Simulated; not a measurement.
# ZrOF at 2 levels of theory: results, times and hardware

The system is a crystal of composition ZrOF. A run at the r²SCAN level (6 atoms, 12×12×12 k mesh) finished in 53 s, on 1 thread of an Arm Neoverse V2. Every run below took under a minute.

Starting cell: 6 atoms, space group R-3m, edges of 6.638 Å, angles of 31.6°, 11.92 Å³ per atom. Relaxation of cell and atoms, computed with an electronic-structure code. Settings: plane waves to 420 eV with PAW; a 4×4×4 k mesh; no spin polarisation. PBE took 17 s on 1 thread of an Arm Neoverse V2. Result: relaxed volume 11.80 Å³/atom, no gap.

Another cell: 6 atoms, space group R-3m, edges of 6.253 Å, angles of 34.7°, 11.79 Å³ per atom. Single point with forces and stress, computed with an electronic-structure code. Settings: plane waves to 500 eV with PAW; a 12×12×12 k mesh; no spin polarisation. r²SCAN took 53 s on 1 thread of an Arm Neoverse V2. Result: no gap, pressure −3.8 GPa, largest force 0.213 eV/Å.

The r²SCAN run was launched with `dft run input.yaml --threads 1 --pin off --max-ram 2560MiB --backend cpu --events-out ev --progress --plain --runs-dir out`.

Times are wall-clock times, each measured once on a shared host, where other jobs can slow it. The times of the program are those of a development build of December 2026. The 4×4×4 mesh is coarse, and a denser one would cost more. The results hold for the settings shown, and need not be converged.
